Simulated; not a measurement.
# Timings for AlSiPH2: r²SCAN, CCSD(T) and more

AlSiPH2 (SMILES [AlH]1[SiH]=[P]1) has 5 atoms, and is taken here as neutral and with spin multiplicity 1. A run at the CCSD(T)/def2-TZVPP level (154 basis functions) finished in 37 s, on 1 thread of an AMD EPYC (Zen 3). Every run below took under a minute.

Neighbour distances include: Si–P 2.15 Å, Al–P 2.28 Å, Al–Si 2.28 Å, Si–H 1.50 Å. Single points, computed with an electronic-structure code. Each one ran with 1 thread of an AMD EPYC (Zen 3).
- PBE0 (def2-TZVPD, 147 functions; also forces): 11 s; energy −874.10401 hartree, HOMO–LUMO gap 3.90 eV, dipole 1.63 D
- CCSD(T) (def2-TZVPP, 154 functions; 15 frozen orbitals): 37 s; energy −873.12136 hartree, correlation energy −0.38527 hartree

No cost ratio is given, since the runs differ in settings.

Another geometry was used too. Neighbour distances include: Si–P 2.25 Å, Al–P 2.25 Å, Al–Si 2.45 Å, Si–H 1.50 Å. Single point, run with an electronic-structure code. Settings: def2-SVP (64 functions); no search from other starts. r²SCAN-D4 took 3.3 s on 1 thread of an AMD EPYC (Zen 3). Result: energy −874.08475 hartree, HOMO–LUMO gap 2.54 eV.

The CCSD(T)/def2-TZVPP run was launched with `dft run input.yaml --threads 1 --pin off --max-ram 2610MiB --events-out events.jsonl --progress --plain --runs-dir runs`.

Each time is the wall time of a single run on a host shared with other jobs, which makes it rough. The program was a development build of December 2026, and later builds may differ in speed. Unless noted, its times include a search for a lower state from other starts. Results belong to these settings; their convergence is not shown here.
